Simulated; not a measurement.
# The cost of calculations on CoNiO2

The system is a periodic cell of composition CoNiO2. A run at the r²SCAN level (64 atoms, 1×1×1 k mesh) needed 87 s, on one NVIDIA GB300 GPU and 8 threads of an Arm Neoverse V2. Every run below took under five minutes.

Cell: 64 atoms, space group P1, edges of 8.262 Å, angles of 90°, 8.81 Å³ per atom. Single points with forces, populations and analysis of states, run with an electronic-structure code. Settings: a 1×1×1 k mesh; spin-polarised. Each one ran with one NVIDIA GB300 GPU and 8 threads of an Arm Neoverse V2.
- PBE (plane waves to 420 eV with PAW): 11 s; gap 0.16 eV, largest force 0.463 eV/Å, net moment 2.00 μB
- r²SCAN (plane waves to 500 eV with PAW): 87 s; gap 0.70 eV, net moment 2.00 μB

No ratio is drawn from the two times, since the runs differ in settings.

The r²SCAN run was launched with `dft run in.yaml --threads 8 --pin off --max-ram 118750MiB --runs-dir r --events-out ev --progress --plain --backend cuda --devices 0,`.

Each time is the wall time of a single run on a host shared with other jobs, which makes it rough. Other jobs may have used the GPU too. The times of the program are those of a development build of December 2026. With spin, its times can include a search for a lower state. Gaps are read on the k mesh, which can miss the band edges. The 1×1×1 mesh is coarse, and a denser one would cost more. Results belong to these settings; their convergence is not shown here.
